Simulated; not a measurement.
What PBE and r²SCAN cost for PtBi2

The system is a crystal of composition PtBi2. A relaxation of cell and atoms at the r²SCAN level (3 atoms, 10×10×10 k mesh) took 48 s, on 1 thread of an Arm Neoverse V2. Every run below took under five minutes.

Starting cell: 3 atoms, space group Fm-3m, edges of 4.814 Å, angles of 60°, 26.30 Å³ per atom. Relaxation of cell and atoms, computed with an electronic-structure code. Further output: fields on a grid. Settings: plane waves to 500 eV with PAW; a 10×10×10 k mesh; no spin polarisation. r²SCAN took 48 s on 1 thread of an Arm Neoverse V2. Result: relaxed volume 26.35 Å³/atom, no gap.

Starting cell: 3 atoms, space group Fm-3m, edges of 4.889 Å, angles of 60°, 27.54 Å³ per atom. Relaxation of cell and atoms, computed with an electronic-structure code. Settings: plane waves to 420 eV with PAW; a 12×12×12 k mesh; no spin polarisation. PBE took 63 s on 1 thread of an Arm Neoverse V1. Result: relaxed volume 26.96 Å³/atom, no gap.

The r²SCAN run was launched with:
    dft run input.yaml --threads 1 --pin off --max-ram 2560MiB --backend cpu --events-out ev --progress --plain --runs-dir out

Times are wall-clock times, each measured once on a host shared with other jobs, which makes it rough. The times of the program are those of a development build of December 2026. The results hold for the settings shown, and need not be converged.
